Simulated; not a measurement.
# The cost of calculations on CH6BSi

CH6BSi (SMILES [BH2-]=C[SiH3]) has 9 atoms, and is taken here with a charge of −1 and with spin multiplicity 3, which need not be its ground state. A run at the PBE0/def2-TZVPD level (171 basis functions) needed 34 s, on 2 threads of an Arm Neoverse V2.

Neighbour distances include: Si–C 1.81 Å, B–C 1.47 Å, Si–H 1.51 to 1.53 Å, C–H 1.10 Å. Single point, computed with an electronic-structure code. Settings: def2-TZVPD (171 functions); unrestricted. PBE0 took 34 s on 2 threads of an Arm Neoverse V2. Result: energy −355.74765 hartree.

Another geometry was used too. Neighbour distances include: Si–C 1.82 Å, B–C 1.47 Å, Si–H 1.49 to 1.51 Å, C–H 1.10 Å. Single point, computed with an electronic-structure code. Settings: def2-SVPD (112 functions); unrestricted; no search from other starts. r²SCAN-D4 took 2.9 s on 2 threads of an Arm Neoverse V2. Result: energy −355.72201 hartree.

The PBE0/def2-TZVPD run was launched with `dft run input.yaml --threads 2 --pin off --max-ram 4350MiB --events-out events.jsonl --progress --plain --runs-dir runs`.

Each time is the wall time of a single run on a host shared with other jobs, which makes it rough. The program was a development build of December 2026, and later builds may differ in speed. Unless noted, its times include a search for a lower state from other starts. The results hold for the settings shown, and need not be converged.
